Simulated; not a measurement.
# Timings for CHAlFSi: HF and r²SCAN

CHAlFSi has 5 atoms, and is taken here with a charge of −1 and with spin multiplicity 1. A run at the r²SCAN-D4/def2-SVPD level (99 basis functions) finished in 1.4 s, on 1 thread of an Intel Xeon 6975P-C (Granite Rapids). Every run below took under ten seconds.

Neighbour distances: Si–C 1.78 Å, Al–C 2.03 Å, C–F 1.45 Å. No bond of normal length joins CAlFSi and H, which come within 2.21 Å. Single points, run with an electronic-structure code. Hardware for each run: 1 thread of an Intel Xeon 6975P-C (Granite Rapids).

| Method | Basis | Energy (hartree) | HOMO–LUMO gap (eV) | Wall time | Notes |
| --- | --- | --- | --- | --- | --- |
| r²SCAN-D4 | def2-SVPD (99 functions) | −670.00778 | 2.20 | 1.4 s | no search from other starts |
| HF | STO-3G (29 functions) | −660.19668 | – | 0.14 s |  |

No ratio is drawn from the two times, since the runs differ in settings.

The r²SCAN-D4/def2-SVPD run was launched with `dft run input.yaml --threads 1 --pin off --max-ram 2610MiB --events-out events.jsonl --progress --plain --runs-dir runs`.

Each time is the wall time of a single run on a shared host, where other jobs can slow it. The times of the program are those of a development build of December 2026. Unless noted, its times include a search for a lower state from other starts. The results hold for the settings shown, and need not be converged.
